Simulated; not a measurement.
# How long does CCSD(T) take for BSi2H6OF?

BSi2H6OF (SMILES OB(F)[SiH2][SiH3]) has 11 atoms, and is taken here as neutral and with spin multiplicity 1. A run at the CCSD(T)/def2-TZVPP level (261 basis functions) finished in 98 s, on 4 threads of an Intel Xeon Platinum 8488C (Sapphire Rapids). Every run below took under five minutes.

Neighbour distances include: Si–Si 2.34 Å, B–Si 2.03 Å, B–F 1.34 Å, B–O 1.35 Å. Single points, computed with an electronic-structure code. Each run used 4 threads of an Intel Xeon Platinum 8488C (Sapphire Rapids).

| Method | Basis | Energy (hartree) | Correlation energy (hartree) | HOMO–LUMO gap (eV) | Dipole (D) | Wall time | Notes |
| --- | --- | --- | --- | --- | --- | --- | --- |
| PBE-D4 | def2-TZVPP (261 functions) | −782.20158 | – | 5.32 | 1.29 | 2.2 s | also forces |
| r²SCAN-D4 | def2-TZVPP (261 functions) | −782.57101 | – | 5.82 | 1.27 | 3.3 s | also forces |
| B3LYP-D4 | def2-TZVPP (261 functions) | −782.78529 | – | 6.95 | 1.23 | 3.8 s | also forces |
| PBE0-D4 | def2-TZVPP (261 functions) | −782.26733 | – | 7.34 | – | 2.9 s |  |
| ωB97X-V | def2-TZVPP (261 functions) | −782.56287 | – | 11.72 | – | 6.5 s |  |
| B2PLYP | def2-TZVPP (261 functions) | −782.34680 | – | – | – | 5.5 s | 13 frozen orbitals |
| MP2 | def2-QZVPP (491 functions) | −781.49182 | −0.90249 | – | – | 20 s | 13 frozen orbitals |
| CCSD(T) | def2-TZVPP (261 functions) | −781.47732 | −0.91488 | – | – | 98 s | 13 frozen orbitals |

At the same numerical settings on the same kind of machine, r²SCAN-D4/def2-TZVPP took about 1.5 times as long as PBE-D4/def2-TZVPP, and B3LYP-D4/def2-TZVPP about 1.7 times. No ratio to PBE-D4/def2-TZVPP is drawn for the other higher levels, since the runs differ in settings.

The CCSD(T)/def2-TZVPP run was launched with `dft run in.yaml --threads 4 --pin off --events-out ev --progress --plain --max-ram 10444MiB`.

Each time is the wall time of a single run on a shared host, where other jobs can slow it. The program was a development build of December 2026, and later builds may differ in speed. Unless noted, its times include a search for a lower state from other starts. The results hold for the settings shown, and need not be converged.
